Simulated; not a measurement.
The cost of calculations on C6H20N2O2Si2W

C6H20N2O2Si2W has 33 atoms, and is taken here with a charge of +1 and with spin multiplicity 2. A run at the PBE0-D4/def2-TZVP level (544 basis functions) needed 12 s, on one NVIDIA H100 GPU and 2 threads of an AMD EPYC 7R13 (Zen 3), building on an earlier run. Every run below took under a minute.

Neighbour distances include: W–O 1.84 Å, W–N 1.80 Å, Si–O 1.77 Å, Si–C 1.87 Å. Single points, run with an electronic-structure code. Settings: def2-TZVP (544 functions); unrestricted; no search from other starts; density fitting; core potential; started from an earlier run. Each one ran with one NVIDIA H100 GPU and 2 threads of an AMD EPYC 7R13 (Zen 3).

Method   Energy (hartree)  Wall time
PBE-D4   −1146.13302       10 s
PBE0-D4  −1146.15784       12 s

No ratio is drawn from the two times, because of a start from an earlier run.

The PBE0-D4 run was launched with:
    dft run in.yaml --threads 2 --pin off --events-out ev --progress --plain --max-ram 32768MiB --backend cuda --devices 0, --max-vram 18GiB

Each time is the wall time of a single run on a host shared with other jobs, which makes it rough. Other jobs may have used the GPU too. The program was a development build of December 2026, and later builds may differ in speed. The results hold for the settings shown, and need not be converged.
